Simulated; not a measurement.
# HgCd5Te6: results and run times by method

The system is a crystal of composition HgCd5Te6. A run at the r²SCAN level (12 atoms, 8×8×2 k mesh) took 5.2 min, on 4 threads of an Intel Xeon Platinum 8259CL (Cascade Lake).

Cell: 12 atoms, space group P-4m2, edges of 4.684, 4.684 and 19.869 Å, angles of 90°, 36.33 Å³ per atom. Single points with forces and stress, run with an electronic-structure code. Settings: no spin polarisation. Each run used 4 threads of an Intel Xeon Platinum 8259CL (Cascade Lake).
- PBE (plane waves to 420 eV with PAW; 4×4×1 mesh): 5.8 s; gap 0.29 eV, pressure 0.0 GPa, largest force 0.003 eV/Å
- r²SCAN (plane waves to 500 eV with PAW; 8×8×2 mesh; also bands on a path, DOS and populations): 5.2 min; gap 0.73 eV, pressure −1.1 GPa, largest force 0.032 eV/Å

No cost ratio is given, since the runs differ in settings.

Starting cell: 12 atoms, space group P-4m2, edges of 4.638, 4.638 and 19.677 Å, angles of 90°, 35.27 Å³ per atom. Relaxation of cell and atoms, computed with an electronic-structure code. Further output: populations. Settings: plane waves to 500 eV with PAW; an 8×8×2 k mesh; no spin polarisation. r²SCAN took 12 min on 2 threads of an Arm Neoverse V2. Result: relaxed volume 35.29 Å³/atom, gap 0.82 eV.

The r²SCAN (single point) run was launched with `dft run input.yaml --threads 4 --pin off --max-ram 8192MiB --backend cpu --events-out ev --progress --plain --runs-dir out`.

Times are wall-clock times, each measured once on a host shared with other jobs, which makes it rough. The times of the program are those of a development build of December 2026. Gaps are read on the k mesh, which can miss the band edges. The results hold for the settings shown, and need not be converged.
